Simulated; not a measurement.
# What LDA and r²SCAN cost for La2RhSi3

The system is a periodic cell of composition La2RhSi3. A relaxation of cell and atoms at the r²SCAN level (24 atoms, 6×6×4 k mesh) took 3.4 min, on 8 threads of an Intel Xeon Platinum 8259CL (Cascade Lake). Every run below took under five minutes.

Starting cell: 24 atoms, space group P6_3/mmc, edges of 8.337, 8.337 and 8.609 Å, angles of 90°, 90° and 120°, 21.59 Å³ per atom. Relaxations of cell and atoms, computed with an electronic-structure code. Settings: a 6×6×4 k mesh; no spin polarisation.

| Method | Basis | Relaxed volume (Å³/atom) | Gap (eV) | Wall time | Hardware |
| --- | --- | --- | --- | --- | --- |
| LDA | PAW, 420 eV | 20.52 | none | 92 s | 8 threads, Intel Xeon Platinum 8259CL (Cascade Lake) |
| PBEsol | PAW, 420 eV | 20.94 | none | 64 s | 8 threads, virtual AMD Turin (Zen 5) |
| r²SCAN | PAW, 500 eV | 21.69 | none | 3.4 min | 8 threads, Intel Xeon Platinum 8259CL (Cascade Lake) |

No ratio to LDA is drawn for r²SCAN, since the runs differ in settings.

The r²SCAN run was launched with `dft run input.yaml --threads 8 --pin off --max-ram 22528MiB --backend cpu --events-out ev --progress --plain --runs-dir out`.

Times are wall-clock times, each measured once on a host shared with other jobs, which makes it rough. The program was a development build of December 2026, and later builds may differ in speed. Results belong to these settings; their convergence is not shown here.
